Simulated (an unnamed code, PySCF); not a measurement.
# TiSiH6O7: results and run times by method

TiSiH6O7 has 15 atoms, and is taken here as neutral and with spin multiplicity 1. A run at the CCSD(T)/def2-SVP level (177 basis functions) took 7.9 min in PySCF, on 4 threads of an Intel Xeon 6975P-C (Granite Rapids). Every run below took under ten minutes.

Neighbour distances include: Ti–Si 3.01 Å, Ti–O 1.77 to 1.82 Å, Si–O 1.64 to 1.68 Å, Ti–H 2.34 Å. Single points, run with PySCF 2.14.0. Settings: density fitting. Each one ran with 4 threads of an Intel Xeon 6975P-C (Granite Rapids).

| Method | Basis | Energy (hartree) | Correlation energy (hartree) | HOMO–LUMO gap (eV) | Dipole (D) | Wall time | Notes |
| --- | --- | --- | --- | --- | --- | --- | --- |
| PBE-D4 | def2-TZVPP (407 functions) | −1668.96411 | – | 4.65 | 0.78 | 30 s |  |
| SVWN5 | def2-TZVPP (407 functions) | −1662.97999 | – | 4.59 | 0.82 | 24 s |  |
| r²SCAN-D4 | def2-TZVPP (407 functions) | −1669.57358 | – | 5.15 | 0.80 | 50 s |  |
| B3LYP-D4 | def2-TZVPP (407 functions) | −1669.91848 | – | 6.82 | 0.81 | 25 s |  |
| PBE0-D4 | def2-TZVPP (407 functions) | −1668.98072 | – | 7.42 | 0.81 | 23 s |  |
| ωB97M-V | def2-TZVPP (407 functions) | −1669.63255 | – | 12.12 | 0.82 | 1.7 min |  |
| B2PLYP | def2-TZVPP (407 functions) | −1669.25243 | – | – | – | 24 s | 17 frozen orbitals |
| MP2 | def2-TZVPP (407 functions) | −1667.81123 | −2.23639 | – | – | 9.6 s | 17 frozen orbitals |
| CCSD(T) | def2-SVP (177 functions) | −1666.45006 | −1.79373 | – | – | 7.9 min | 17 frozen orbitals |

At the same numerical settings on the same kind of machine, ωB97M-V/def2-TZVPP took about 3.3 times as long as PBE-D4/def2-TZVPP, B2PLYP/def2-TZVPP about 0.79 times and MP2/def2-TZVPP about 0.32 times. A ratio under one can come from fewer iterations or a quieter host. No ratio to PBE-D4/def2-TZVPP is drawn for CCSD(T)/def2-SVP, since the runs differ in settings.

Another geometry was used too. Neighbour distances include: Ti–Si 3.01 Å, Ti–O 1.77 to 1.83 Å, Si–O 1.64 to 1.66 Å, Ti–H 2.34 Å. Single points, computed with the unnamed code. Hardware for each run: 8 threads of an AMD EPYC 9R45 (Zen 5).

| Method | Basis | Energy (hartree) | Dipole (D) | Notes |
| --- | --- | --- | --- | --- |
| PBE-D4 | def2-TZVPP | −1668.96521 | 1.54 | also forces |
| r²SCAN-D4 | def2-TZVPP | −1669.57470 | 1.58 | also forces |
| B3LYP-D4 | def2-TZVPP | −1669.91982 | 1.60 | also forces |
| B2PLYP | def2-TZVPP | −1669.25399 | – |  |
| MP2 | def2-TZVPP | −1667.81315 | – |  |
| CCSD(T) | def2-SVP (160 functions) | −1666.45130 | – |  |

The CCSD(T)/def2-SVP (PySCF) run was launched with `python input.py`.

Each time is the wall time of a single run on a shared host, where other jobs can slow it. Results belong to these settings; their convergence is not shown here.
